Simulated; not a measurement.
# NbRu2In: results and run times by method

The system is a crystal of composition NbRu2In. A relaxation of cell and atoms at the r²SCAN level (4 atoms, 12×12×12 k mesh) finished in 69 s, on 1 thread of an AMD EPYC 7R43 (Zen 3). Every run below took under five minutes.

Starting cell: 4 atoms, space group Fm-3m, edges of 4.497 Å, angles of 60°, 16.08 Å³ per atom. Relaxations of cell and atoms, computed with an electronic-structure code. Settings: a 12×12×12 k mesh; no spin polarisation. Each run used 1 thread of an AMD EPYC 7R43 (Zen 3).

| Method | Basis | Relaxed volume (Å³/atom) | Gap (eV) | Wall time |
| --- | --- | --- | --- | --- |
| PBE | PAW, 420 eV | 16.23 | none | 32 s |
| r²SCAN | PAW, 500 eV | 15.94 | none | 69 s |

No ratio is drawn from the two times, since the runs differ in settings.

The r²SCAN run was launched with `dft run input.yaml --threads 1 --pin off --max-ram 2560MiB --backend cpu --events-out ev --progress --plain --runs-dir out`.

Each time is the wall time of a single run on a host shared with other jobs, which makes it rough. The program was a development build of December 2026, and later builds may differ in speed. The results hold for the settings shown, and need not be converged.
